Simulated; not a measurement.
What PBE and CCSD(T) cost for Li4H3

Li4H3 has 7 atoms, and is taken here with a charge of −1 and with spin multiplicity 1. A run at the CCSD(T)/def2-TZVPD level (95 basis functions) finished in 2.1 s, on 4 threads of an Arm Neoverse V2, building on an earlier run. Every run below took under ten seconds.

Neighbour distances: Li–Li 2.49 to 2.73 Å, Li–H 1.82 to 1.83 Å. Single points, computed with an electronic-structure code. Settings: def2-TZVPD (95 functions). Each one ran with 4 threads of an Arm Neoverse V2.

Method     Energy (hartree)  Correlation energy (hartree)  HOMO–LUMO gap (eV)  Wall time  Notes
PBE-D4     −31.80495         –                             0.27                0.60 s     no search from other starts; started from an earlier run
r²SCAN-D4  −31.87413         –                             0.35                1.1 s      no search from other starts; started from an earlier run
PBE0-D4    −31.82259         –                             0.90                0.85 s
CCSD(T)    −31.80799         −0.27714                      –                   2.1 s      no frozen orbitals; no search from other starts; started from an earlier run

No ratio to PBE-D4 is drawn for r²SCAN-D4, PBE0-D4 or CCSD(T), because of different settings or a start from an earlier run. The highest filled level lies above zero in at least one run, where the extra charge is then held only by the finite basis.

The CCSD(T) run was launched with:
    dft run in.yaml --threads 4 --pin off --events-out ev --progress --plain --max-ram 3916MiB

Each time is the wall time of a single run on a shared host, where other jobs can slow it. The program was a development build of December 2026, and later builds may differ in speed. Unless noted, its times include a search for a lower state from other starts. Results belong to these settings; their convergence is not shown here.
